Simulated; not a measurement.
# How long does CCSD(T) take for C5H5NSi?

C5H5NSi (SMILES N#CC1=C[SiH2]C=C1) has 12 atoms, and is taken here as neutral and with spin multiplicity 1. A run at the CCSD(T)/def2-SVP level (127 basis functions) finished in 14 s, on 2 threads of an Intel Xeon 6975P-C (Granite Rapids). Every run below took under a minute.

Neighbour distances include: Si–C 1.87 to 1.88 Å, C–N 1.16 Å, C–C 1.35 to 1.49 Å, Si–H 1.49 Å. Single points, computed with an electronic-structure code. Each one ran with 2 threads of an Intel Xeon 6975P-C (Granite Rapids).
- MP2 (def2-TZVPP, 298 functions; 11 frozen orbitals): 12 s; energy −536.76394 hartree, correlation energy −1.07477 hartree
- CCSD(T) (def2-SVP, 127 functions; 11 frozen orbitals): 14 s; energy −536.28276 hartree, correlation energy −0.97362 hartree

No cost ratio is given, since the runs differ in settings.

Another geometry was used too. Neighbour distances include: Si–C 1.89 Å, C–N 1.15 Å, C–C 1.34 to 1.47 Å, Si–H 1.46 Å. Single point, computed with an electronic-structure code. Settings: def2-SVP (127 functions); no search from other starts. r²SCAN-D4 took 1.6 s on 2 threads of an Intel Xeon 6975P-C (Granite Rapids). Result: energy −537.27578 hartree, HOMO–LUMO gap 3.31 eV.

The CCSD(T)/def2-SVP run was launched with `dft run input.yaml --threads 2 --pin off --max-ram 5220MiB --events-out events.jsonl --progress --plain --runs-dir runs`.

Times are wall-clock times, each measured once on a shared host, where other jobs can slow it. The program was a development build of December 2026, and later builds may differ in speed. Unless noted, its times include a search for a lower state from other starts. Results belong to these settings; their convergence is not shown here.
